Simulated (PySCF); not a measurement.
# How long does TPSSh take for YbH6O3?

YbH6O3 has 10 atoms, and is taken here with a charge of +2 and with spin multiplicity 1. A run at the TPSSh level (103 basis functions) finished in 8.5 s in PySCF, on 2 threads of an Arm Neoverse V2, building on an earlier run. Every run below took under ten seconds.

Neighbour distances: Yb–O 2.41 Å, O–H 0.98 Å. Single points with forces, run with PySCF 2.14.0. Settings: Yb lcecp-0-SVP with ECP60, O def2-SVP, H def2-SVP (103 functions); density fitting; 14 f electrons in the core, outside the multiplicity; started from an earlier run. Each run used 2 threads of an Arm Neoverse V2.

| Method | Energy (hartree) | HOMO–LUMO gap (eV) | Wall time |
| --- | --- | --- | --- |
| PBE | −261.39910 | 6.21 | 4.8 s |
| TPSS | −261.66255 | 6.59 | 8.5 s |
| r²SCAN | −261.54202 | 7.51 | 7.2 s |
| TPSSh | −261.63426 | 7.65 | 8.5 s |

No ratio to PBE is drawn for TPSS, r²SCAN or TPSSh, because of a start from an earlier run.

The TPSSh run was launched with `OMP_NUM_THREADS=2 python run.py`.

Times are wall-clock times, each measured once on a shared host, where other jobs can slow it. The results hold for the settings shown, and need not be converged.
